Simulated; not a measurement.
# ZnGa2O4: results and run times by method

The system is a periodic cell of composition ZnGa2O4. A run at the HSE06 level (112 atoms, 1×1×1 shifted k mesh) took 1.7 min, on one NVIDIA H100 GPU and 4 threads of an AMD EPYC 7R13 (Zen 3). Every run below took under five minutes.

Cell: 112 atoms, space group P1, edges of 11.877 Å, angles of 60°, 10.58 Å³ per atom. Single points with forces, populations and analysis of states, computed with an electronic-structure code. Settings: a 1×1×1 shifted k mesh; no spin polarisation; symmetry off. Hardware for each run: one NVIDIA H100 GPU and 4 threads of an AMD EPYC 7R13 (Zen 3).
- PBEsol (plane waves to 420 eV with PAW; also stress): 8.6 s; gap 1.40 eV, largest force 11.881 eV/Å
- r²SCAN (plane waves to 500 eV with PAW; also fields on a grid): 15 s; gap 1.89 eV, largest force 12.164 eV/Å
- HSE06 (plane waves to 420 eV with PAW): 1.7 min; gap 2.89 eV, largest force 12.226 eV/Å

No ratio to PBEsol is drawn for r²SCAN or HSE06, since the runs differ in settings. The gap is 1.49 eV wider with HSE06 than with PBEsol. The forces show that the atoms are well away from equilibrium.

The HSE06 run was launched with `dft run in.yaml --threads 4 --pin off --max-ram 38950MiB --runs-dir r --events-out ev --progress --plain --backend cuda --devices 0, --max-vram 37GiB`.

Times are wall-clock times, each measured once on a shared host, where other jobs can slow it. Other jobs may have used the GPU too. The times of the program are those of a development build of December 2026. Gaps are read on the k mesh, which can miss the band edges. The results hold for the settings shown, and need not be converged.
